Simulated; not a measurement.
# C2H6Sn2: results and run times by method

C2H6Sn2 has 10 atoms, and is taken here as neutral and with spin multiplicity 1. A run at the r²SCAN-D4/def2-SVP level (110 basis functions) needed 2.9 s, on 2 threads of an Intel Xeon at 2.7 GHz.

Neighbour distances include: Sn–Sn 3.25 Å, Sn–C 2.28 to 2.56 Å, C–C 1.35 Å, Sn–H 1.82 to 2.11 Å. Single points, computed with an electronic-structure code. Hardware for each run: 2 threads of an Intel Xeon at 2.7 GHz.
- r²SCAN-D4 (def2-SVP, 110 functions; no search from other starts; core potential): 2.9 s; energy −508.39711 hartree
- HF (STO-3G, 70 functions): 2.3 s; energy −12004.73711 hartree

No ratio is drawn from the two times, since the runs differ in settings.

The r²SCAN-D4/def2-SVP run was launched with `dft run input.yaml --threads 2 --pin off --max-ram 4350MiB --events-out events.jsonl --progress --plain --runs-dir runs`.

Times are wall-clock times, each measured once on a host shared with other jobs, which makes it rough. The times of the program are those of a development build of December 2026. Unless noted, its times include a search for a lower state from other starts. The results hold for the settings shown, and need not be converged.
